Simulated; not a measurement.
How long does CCSD(T) take for Ag2Se?

Ag2Se has 3 atoms, and is taken here with a charge of +1 and with spin multiplicity 4, which need not be its ground state. A run at the CCSD(T)/def2-TZVP level (128 basis functions) took 24 s, on 4 threads of an Arm Neoverse V2, building on an earlier run.

Neighbour distances: Ag–Ag 2.64 Å, Ag–Se 2.77 Å. Single points, computed with an electronic-structure code. Settings: def2-TZVP (128 functions); unrestricted; no search from other starts; core potential; started from an earlier run. Each one ran with 4 threads of an Arm Neoverse V2.

Method        Energy (hartree)  Correlation energy (hartree)  Wall time  Notes
PBE-D4        −2694.90994       –                             2.5 s
r²SCAN-D4     −2695.32525       –                             6.5 s
B3LYP-D4      −2695.38159       –                             2.9 s
CAM-B3LYP-D4  −2695.28739       –                             4.0 s
ωB97M-V       −2694.96623       –                             16 s
RPA@PBE       −2693.33934       −1.58359                      3.7 s      9 frozen orbitals
CCSD(T)       −2692.97934       −1.13082                      24 s       9 frozen orbitals

No ratio to PBE-D4 is drawn for the higher levels, because of different settings or a start from an earlier run.

The CCSD(T) run was launched with:
    dft run in.yaml --threads 4 --pin off --events-out ev --progress --plain --max-ram 3916MiB

Each time is the wall time of a single run on a host shared with other jobs, which makes it rough. The times of the program are those of a development build of December 2026. Results belong to these settings; their convergence is not shown here.
